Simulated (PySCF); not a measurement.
# C6H9NO at 2 levels of theory: results, times and hardware

C6H9NO has 17 atoms, and is taken here as neutral and with spin multiplicity 1. An NMR calculation at the PBE0/pcSseg-1 level (181 basis functions) finished in 20 s in PySCF, on 1 thread of an Arm Neoverse V2. Every run below took under a minute.

Neighbour distances include: C–O 1.38 Å, C–N 1.25 Å, C–C 1.48 to 1.86 Å, O–H 0.96 Å. NMR calculations with field gradients, run with PySCF 2.14.0 (with in-house routines). Settings: pcSseg-1 (181 functions); density fitting. Each one ran with 1 thread of an Arm Neoverse V2.

| Method | Mean C shielding (ppm) | Mean H shielding (ppm) | HOMO–LUMO gap (eV) | Wall time | Notes |
| --- | --- | --- | --- | --- | --- |
| revPBE | 109.4 | 28.23 | 4.45 | 34 s | also a triplet excitation |
| PBE0 | 113.6 | 28.17 | 7.06 | 20 s |  |

No cost ratio is given, since the runs differ in settings.

Times are wall-clock times, each measured once on a shared host, where other jobs can slow it. The results hold for the settings shown, and need not be converged.
